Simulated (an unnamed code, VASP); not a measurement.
# PbPo at 3 levels of theory: results, times and hardware

The system is a crystal of composition PbPo. A run at the HSE06 level (2 atoms, 4×4×4 k mesh) took 11 min in VASP, with 1 MPI rank on an Intel Xeon Platinum 8488C (Sapphire Rapids).

Cell: 2 atoms, space group Fm-3m, edges of 4.741 Å, angles of 60°, 37.68 Å³ per atom. Single points, computed with VASP 6.6.1. Settings: no spin polarisation. Each one ran with 1 MPI rank on an Intel Xeon Platinum 8488C (Sapphire Rapids).

| Method | Basis | k mesh | Gap (eV) | Pressure (GPa) | Wall time | Notes |
| --- | --- | --- | --- | --- | --- | --- |
| PBE | PAW (Pb_d, Po_d), 500 eV | 10×10×10 | 0.43 | −0.1 | 45 s | also fields on a grid |
| r²SCAN | PAW (Pb_d, Po_d), 550 eV | 10×10×10 | 0.68 | −0.7 | 2.2 min |  |
| HSE06 | PAW (Pb_d, Po_d), 400 eV | 4×4×4 | 0.74 | −1.3 | 11 min | also fields on a grid |

No ratio to PBE is drawn for r²SCAN or HSE06, since the runs differ in settings. The times of r²SCAN and HSE06 include a first step with PBE, which took 26 s and 7.5 s.

Another cell: 2 atoms, space group Fm-3m, edges of 4.740 Å, angles of 60°, 37.65 Å³ per atom. Single points with forces and stress, computed with the unnamed code. Settings: plane waves to 600 eV with PAW; no spin polarisation. Each one ran with 4 threads of an Arm Neoverse V1.

| Method | k mesh | Gap (eV) | Pressure (GPa) |
| --- | --- | --- | --- |
| PBE | 6×6×6 | 0.42 | 0.0 |
| r²SCAN | 10×10×10 | 0.67 | −0.6 |
| HSE06 | 4×4×4 | 0.74 | −1.0 |

No ratio to PBE is drawn for r²SCAN or HSE06, since the runs differ in settings.

Each step of the HSE06 (VASP) run was launched with `mpirun -np 1 vasp_std > vasp.out`.

Times are wall-clock times, each measured once on a shared host, where other jobs can slow it. Gaps are read on the k mesh, which can miss the band edges. Results belong to these settings; their convergence is not shown here.
